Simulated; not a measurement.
# The cost of calculations on C3H10GaNO

C3H10GaNO has 16 atoms, and is taken here as neutral and with spin multiplicity 1. A run at the r²SCAN-D4/def2-SVP level (152 basis functions) took 2.1 s, on 4 threads of an Arm Neoverse V2.

Neighbour distances include: Ga–O 1.77 Å, C–O 1.40 Å, C–N 1.46 Å, C–C 1.53 Å. No bond of normal length joins C2H5GaO and CH5N, which come within 2.73 Å. Single points, run with an electronic-structure code. Hardware for each run: 4 threads of an Arm Neoverse V2.

| Method | Basis | Energy (hartree) | Wall time | Notes |
| --- | --- | --- | --- | --- |
| r²SCAN-D4 | def2-SVP (152 functions) | −2174.59804 | 2.1 s | no search from other starts |
| HF | STO-3G (53 functions) | −2146.46685 | 0.87 s |  |

No ratio is drawn from the two times, since the runs differ in settings.

The r²SCAN-D4/def2-SVP run was launched with `dft run input.yaml --threads 4 --pin off --max-ram 7830MiB --events-out events.jsonl --progress --plain --runs-dir runs`.

Times are wall-clock times, each measured once on a shared host, where other jobs can slow it. The program was a development build of December 2026, and later builds may differ in speed. Unless noted, its times include a search for a lower state from other starts. The results hold for the settings shown, and need not be converged.
